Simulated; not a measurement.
# CH4AlBSi: results and run times by method

CH4AlBSi (SMILES [BH2][AlH][C]#[SiH]) has 8 atoms, and is taken here as neutral and with spin multiplicity 1. A run at the CCSD(T)/def2-TZVPP level (202 basis functions) took 38 s, on 2 threads of an Arm Neoverse V2.

Neighbour distances include: Si–C 1.65 Å, Al–C 1.90 Å, Al–B 2.12 Å, Si–H 1.49 Å. Single points, run with an electronic-structure code. Settings: def2-TZVPP (202 functions). Hardware for each run: 2 threads of an Arm Neoverse V2.

| Method | Energy (hartree) | Correlation energy (hartree) | HOMO–LUMO gap (eV) | Wall time | Notes |
| --- | --- | --- | --- | --- | --- |
| PBE-D4 | −596.75671 | – | – | 2.0 s |  |
| r²SCAN-D4 | −597.03707 | – | – | 4.0 s |  |
| B3LYP-D4 | −597.20002 | – | – | 2.9 s |  |
| PBE0-D4 | −596.80847 | – | 3.85 | 3.0 s |  |
| ωB97M-V | −597.05670 | – | – | 9.5 s |  |
| CCSD(T) | −596.09761 | −0.51527 | – | 38 s | 12 frozen orbitals |

With matching settings and hardware, r²SCAN-D4 took about 2.0 times as long as PBE-D4, ωB97M-V about 4.7 times and CCSD(T) about 19 times.

The CCSD(T) run was launched with `dft run in.yaml --threads 2 --pin off --events-out ev --progress --plain --max-ram 4352MiB`.

Times are wall-clock times, each measured once on a shared host, where other jobs can slow it. The times of the program are those of a development build of December 2026. Unless noted, its times include a search for a lower state from other starts. Results belong to these settings; their convergence is not shown here.
